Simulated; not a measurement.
# How long does r²SCAN take for CH3AlClFGe?

CH3AlClFGe has 8 atoms, and is taken here as neutral and with spin multiplicity 1. A run at the r²SCAN-D4/def2-SVP level (111 basis functions) took 2.1 s, on 2 threads of an Intel Xeon Platinum 8259CL (Cascade Lake).

Neighbour distances include: Ge–Cl 2.75 Å, Al–Ge 2.58 Å, Ge–C 1.82 Å, Al–Cl 2.08 Å. Single points, computed with an electronic-structure code. Each run used 2 threads of an Intel Xeon Platinum 8259CL (Cascade Lake).

| Method | Basis | Energy (hartree) | HOMO–LUMO gap (eV) | Wall time | Notes |
| --- | --- | --- | --- | --- | --- |
| r²SCAN-D4 | def2-SVP (111 functions) | −2918.74929 | 2.86 | 2.1 s | no search from other starts |
| HF | STO-3G (49 functions) | −2882.56756 | – | 0.42 s |  |

No ratio is drawn from the two times, since the runs differ in settings.

The r²SCAN-D4/def2-SVP run was launched with `dft run input.yaml --threads 2 --pin off --max-ram 4350MiB --events-out events.jsonl --progress --plain --runs-dir runs`.

Each time is the wall time of a single run on a shared host, where other jobs can slow it. The program was a development build of December 2026, and later builds may differ in speed. Unless noted, its times include a search for a lower state from other starts. The results hold for the settings shown, and need not be converged.
